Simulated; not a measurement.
# C5H6NOP at 2 levels of theory: results, times and hardware

C5H6NOP (SMILES Nc1ccc(O)cp1) has 14 atoms, and is taken here as neutral and with spin multiplicity 1. A run at the r²SCAN-D4/def2-SVP level (146 basis functions) needed 3.9 s, on 2 threads of an Arm Neoverse V2. Every run below took under ten seconds.

Neighbour distances include: C–P 1.73 to 1.76 Å, C–O 1.37 Å, C–N 1.38 Å, C–C 1.38 to 1.39 Å. Single points, computed with an electronic-structure code. Each one ran with 2 threads of an Arm Neoverse V2.
- r²SCAN-D4 (def2-SVP, 146 functions; no search from other starts): 3.9 s; energy −664.91478 hartree, HOMO–LUMO gap 2.92 eV
- HF (STO-3G, 50 functions): 0.32 s; energy −654.96160 hartree

No ratio is drawn from the two times, since the runs differ in settings.

The r²SCAN-D4/def2-SVP run was launched with `dft run input.yaml --threads 2 --pin off --max-ram 5220MiB --events-out events.jsonl --progress --plain --runs-dir runs`.

Each time is the wall time of a single run on a shared host, where other jobs can slow it. The times of the program are those of a development build of December 2026. Unless noted, its times include a search for a lower state from other starts. Results belong to these settings; their convergence is not shown here.
